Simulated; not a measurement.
# How long does PBE0 take for Ge9NH16?

Ge9NH16 has 26 atoms, and is taken here with a charge of −1 and with spin multiplicity 1. A run at the PBE0-D4/def2-TZVP level (559 basis functions) needed 9.5 s, on one NVIDIA H100 GPU and 2 threads of an AMD EPYC 7R13 (Zen 3). Every run below took under five minutes.

Neighbour distances: Ge–Ge 2.42 to 2.43 Å, Ge–N 1.86 Å, Ge–H 1.54 to 1.55 Å, N–H 1.02 Å. Single points, run with an electronic-structure code. Settings: def2-TZVP (559 functions); no search from other starts; density fitting. Each one ran with one NVIDIA H100 GPU and 2 threads of an AMD EPYC 7R13 (Zen 3).
- LDA (started from an earlier run): 6.0 s; energy −18728.65390 hartree, HOMO–LUMO gap 1.00 eV
- PBE-D4 (started from an earlier run): 7.5 s; energy −18754.71605 hartree, HOMO–LUMO gap 1.04 eV
- PBE0-D4: 9.5 s; energy −18755.21871 hartree, HOMO–LUMO gap 2.38 eV

No ratio to PBE-D4 is drawn for PBE0-D4, since the runs differ in settings. The highest filled level lies above zero in at least one run, where the extra charge is then held only by the finite basis. A busy host probably lengthened the runs of PBE-D4 and PBE0-D4.

The starting geometry is the same as above. Geometry optimisation, computed with an electronic-structure code. Settings: def2-SVP (382 functions); no search from other starts. r²SCAN-D4 took 2.0 min on one NVIDIA H100 GPU and 2 threads of an AMD EPYC 7R13 (Zen 3). Result: energy −18755.16597 hartree, HOMO–LUMO gap 3.35 eV.

The PBE0-D4/def2-TZVP run was launched with `dft run in.yaml --threads 2 --pin off --events-out ev --progress --plain --max-ram 32768MiB --backend cuda --devices 0, --max-vram 18GiB`.

Each time is the wall time of a single run on a shared host, where other jobs can slow it. Other jobs may have used the GPU too. The times of the program are those of a development build of December 2026. Results belong to these settings; their convergence is not shown here.
